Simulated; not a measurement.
# What HF and r²SCAN cost for C3H8Si

C3H8Si (SMILES CC(C)[SiH]) has 12 atoms, and is taken here as neutral and with spin multiplicity 1. A run at the r²SCAN-D4/def2-SVP level (100 basis functions) finished in 4.5 s, on 2 threads of an AMD EPYC (Zen 3).

Neighbour distances: Si–C 1.93 Å, C–C 1.53 Å, Si–H 1.50 Å, C–H 1.09 to 1.10 Å. Single points, run with an electronic-structure code. Each one ran with 2 threads of an AMD EPYC (Zen 3).
- r²SCAN-D4 (def2-SVP, 100 functions; no search from other starts): 4.5 s; energy −408.26657 hartree
- HF (STO-3G, 32 functions): 0.68 s; energy −402.41746 hartree

No ratio is drawn from the two times, since the runs differ in settings.

The r²SCAN-D4/def2-SVP run was launched with `dft run input.yaml --threads 2 --pin off --max-ram 4350MiB --events-out events.jsonl --progress --plain --runs-dir runs`.

Times are wall-clock times, each measured once on a host shared with other jobs, which makes it rough. The times of the program are those of a development build of December 2026. Unless noted, its times include a search for a lower state from other starts. The results hold for the settings shown, and need not be converged.
